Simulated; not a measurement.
# The cost of calculations on Cd20Se10S10

The system is an interface cell of composition Cd20Se10S10. A run at the HSE06 level (40 atoms, 3×4×1 k mesh) finished in 3.7 min, on one NVIDIA H100 GPU and 4 threads of an AMD EPYC 7R13 (Zen 3). Every run below took under five minutes.

Cell: 40 atoms, edges of 7.001, 4.302 and 35.659 Å, angles of 90°. Single point with forces, populations and analysis of states, computed with an electronic-structure code. Settings: plane waves to 420 eV with PAW; a 3×4×1 k mesh; no spin polarisation. HSE06 took 3.7 min on one NVIDIA H100 GPU and 4 threads of an AMD EPYC 7R13 (Zen 3). Result: gap 1.63 eV, largest force 0.022 eV/Å.

Another structure of this composition, at the start: 40 atoms, edges of 7.001, 4.302 and 35.904 Å, angles of 90°. Relaxation of the atoms and part of the cell, computed with an electronic-structure code. Further output: populations. Settings: plane waves to 420 eV with PAW; a 4×6×1 k mesh; no spin polarisation. PBEsol took 60 s on one NVIDIA H100 GPU and 4 threads of an AMD EPYC 7R13 (Zen 3). Result: gap 0.57 eV.

The HSE06 run was launched with `dft run in.yaml --threads 4 --pin off --max-ram 42750MiB --runs-dir r --events-out ev --progress --plain --backend cuda --devices 0, --max-vram 37GiB`.

Times are wall-clock times, each measured once on a host shared with other jobs, which makes it rough. Other jobs may have used the GPU too. The program was a development build of December 2026, and later builds may differ in speed. Gaps lie between the cell's highest filled and lowest empty level on the k mesh. Results belong to these settings; their convergence is not shown here.
